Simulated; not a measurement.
# How long does PBE0 take for C14H30O4?

C14H30O4 (SMILES CCC(CC(CC(CC(C)OC)OC)OC)OC) has 48 atoms, and is taken here as neutral and with spin multiplicity 3, which need not be its ground state. A run at the PBE0-D4/def2-TZVP level (738 basis functions) needed 14 s, on one NVIDIA H100 GPU and 2 threads of an AMD EPYC 7R13 (Zen 3).

Neighbour distances: C–O 1.40 to 1.43 Å, C–C 1.53 to 1.54 Å, C–H 1.11 to 1.12 Å. Single points, computed with an electronic-structure code. Settings: def2-TZVP (738 functions); unrestricted; no search from other starts; density fitting. Each run used one NVIDIA H100 GPU and 2 threads of an AMD EPYC 7R13 (Zen 3).
- PBE-D4 (started from an earlier run): 12 s; energy −851.45462 hartree
- PBE0-D4: 14 s; energy −851.50311 hartree

No cost ratio is given, since the runs differ in settings.

The PBE0-D4 run was launched with `dft run in.yaml --threads 2 --pin off --events-out ev --progress --plain --max-ram 22528MiB --backend cuda --devices 0, --max-vram 18GiB`.

Times are wall-clock times, each measured once on a host shared with other jobs, which makes it rough. Other jobs may have used the GPU too. The times of the program are those of a development build of December 2026. The results hold for the settings shown, and need not be converged.
